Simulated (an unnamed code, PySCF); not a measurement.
CH12OSi4: results and run times by method

CH12OSi4 (SMILES [SiH3]C[SiH2]O[SiH2][SiH3]) has 18 atoms, and is taken here as neutral and with spin multiplicity 1. A run at the CCSD(T)/def2-SVP level (160 basis functions) finished in 29 s in the unnamed code, on 4 threads of an Arm Neoverse V2.

Neighbour distances include: Si–Si 2.35 Å, Si–O 1.66 Å, Si–C 1.87 to 1.88 Å, Si–H 1.49 to 1.50 Å. Single points, run with the unnamed code. Hardware for each run: 4 threads of an Arm Neoverse V2.

Method   Basis                       Energy (hartree)  Correlation energy (hartree)  Wall time  Notes
MP2      def2-TZVPP (398 functions)  −1276.55631       −0.91599                      13 s       22 frozen orbitals
CCSD(T)  def2-SVP (160 functions)    −1275.92724       −0.84627                      29 s       22 frozen orbitals

No ratio is drawn from the two times, since the runs differ in settings.

Another geometry was used too. Neighbour distances include: Si–Si 2.30 Å, Si–O 1.62 to 1.63 Å, Si–C 1.90 Å, Si–H 1.46 to 1.47 Å. NMR calculation with field gradients, computed with PySCF 2.14.0 (with in-house routines). Settings: pcSseg-1 (190 functions); density fitting; PBE0. Result: mean C shielding 192.6 ppm, mean H shielding 28.03 ppm, HOMO–LUMO gap 7.41 eV.

Neighbour distances include: Si–Si 2.30 Å, Si–O 1.62 to 1.63 Å, Si–C 1.90 Å, Si–H 1.46 to 1.47 Å. Single point, computed with the unnamed code. Settings: def2-SVP (160 functions); no search from other starts. r²SCAN-D4 took 2.7 s on 4 threads of an Arm Neoverse V2. Result: energy −1277.95810 hartree.

The CCSD(T)/def2-SVP run was launched with:
    dft run input.yaml --threads 4 --pin off --max-ram 7830MiB --events-out events.jsonl --progress --plain --runs-dir runs

Times are wall-clock times, each measured once on a host shared with other jobs, which makes it rough. The unnamed code was a development build of December 2026, and later builds may differ in speed. Unless noted, its times include a search for a lower state from other starts. Results belong to these settings; their convergence is not shown here.
